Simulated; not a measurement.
# How long does r²SCAN take for AlSiNH4Br?

AlSiNH4Br has 8 atoms, and is taken here as neutral and with spin multiplicity 2. A run at the r²SCAN-D4/def2-SVP level (102 basis functions) took 4.2 s, on 2 threads of an Arm Neoverse V1.

Neighbour distances include: Si–Br 2.46 Å, Al–Br 2.45 Å, Si–N 1.70 Å, Al–N 1.88 Å. Single points, computed with an electronic-structure code. Settings: unrestricted. Hardware for each run: 2 threads of an Arm Neoverse V1.

| Method | Basis | Energy (hartree) | Wall time | Notes |
| --- | --- | --- | --- | --- |
| r²SCAN-D4 | def2-SVP (102 functions) | −3162.66594 | 4.2 s | no search from other starts |
| HF | STO-3G (45 functions) | −3125.40847 | 0.56 s |  |

No ratio is drawn from the two times, since the runs differ in settings.

The r²SCAN-D4/def2-SVP run was launched with `dft run input.yaml --threads 2 --pin off --max-ram 4350MiB --events-out events.jsonl --progress --plain --runs-dir runs`.

Times are wall-clock times, each measured once on a shared host, where other jobs can slow it. The program was a development build of December 2026, and later builds may differ in speed. Unless noted, its times include a search for a lower state from other starts. The results hold for the settings shown, and need not be converged.
